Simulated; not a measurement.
# What PBE and HSE06 cost for Ca7F16

The system is a supercell of composition Ca7F16 with a charge of −2 per cell. A run at the HSE06 level (23 atoms, 1×1×1 shifted k mesh) finished in 7.5 s, on one NVIDIA H100 GPU and 2 threads of an AMD EPYC 7R13 (Zen 3), building on an earlier run. Every run below took under ten seconds.

Cell: 23 atoms, edges of 7.795 Å, angles of 60°, 14.56 Å³ per atom. Single points with forces, run with an electronic-structure code. Settings: a 1×1×1 shifted k mesh; no spin polarisation. Each run used one NVIDIA H100 GPU and 2 threads of an AMD EPYC 7R13 (Zen 3).
- PBE (plane waves to 550 eV with PAW): 2.0 s; gap 7.41 eV, largest force 0.019 eV/Å
- r²SCAN (plane waves to 500 eV with PAW): 2.3 s; gap 8.06 eV, largest force 0.100 eV/Å
- HSE06 (plane waves to 420 eV with PAW; started from an earlier run; also populations and analysis of states): 7.5 s; gap 9.50 eV, largest force 0.096 eV/Å

No ratio to PBE is drawn for r²SCAN or HSE06, since the runs differ in settings.

Times are wall-clock times, each measured once on a shared host, where other jobs can slow it. Other jobs may have used the GPU too. The program was a development build of December 2026, and later builds may differ in speed. Gaps lie between the cell's highest filled and lowest empty level on the k mesh. The 1×1×1 mesh is coarse, and a denser one would cost more. Results belong to these settings; their convergence is not shown here.
